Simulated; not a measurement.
# What LDA and HSE06 cost for TiMo18S36

The system is a supercell of composition TiMo18S36. A run at the HSE06 level (55 atoms, 1×1×1 shifted k mesh) took 28 s, on one NVIDIA H100 GPU and 2 threads of an AMD EPYC 7R13 (Zen 3). Every run below took under a minute.

Cell: 55 atoms, edges of 9.367, 9.367 and 12.083 Å, angles of 90°, 90° and 120°, 16.69 Å³ per atom. Single points with forces, computed with an electronic-structure code. Settings: a 1×1×1 shifted k mesh; no spin polarisation. Each run used one NVIDIA H100 GPU and 2 threads of an AMD EPYC 7R13 (Zen 3).

| Method | Basis | Gap (eV) | Largest force (eV/Å) | Wall time |
| --- | --- | --- | --- | --- |
| LDA | PAW (an earlier set), 420 eV | 0.20 | 0.392 | 2.7 s |
| PBEsol | PAW (an earlier set), 420 eV | 0.21 | 0.223 | 4.3 s |
| r²SCAN | PAW (an earlier set), 500 eV | 0.26 | 0.247 | 5.8 s |
| HSE06 | PAW (an earlier set), 420 eV | – | 0.604 | 28 s |

No ratio to LDA is drawn for r²SCAN or HSE06, because of different settings or a GPU on a shared host. At one k point in this cell, the results of HSE06 may be off.

Each time is the wall time of a single run on a shared host, where other jobs can slow it. Other jobs may have used the GPU too. The times of the program are those of a development build of December 2026. Gaps lie between the cell's highest filled and lowest empty level on the k mesh. The 1×1×1 mesh is coarse, and a denser one would cost more. Results belong to these settings; their convergence is not shown here.
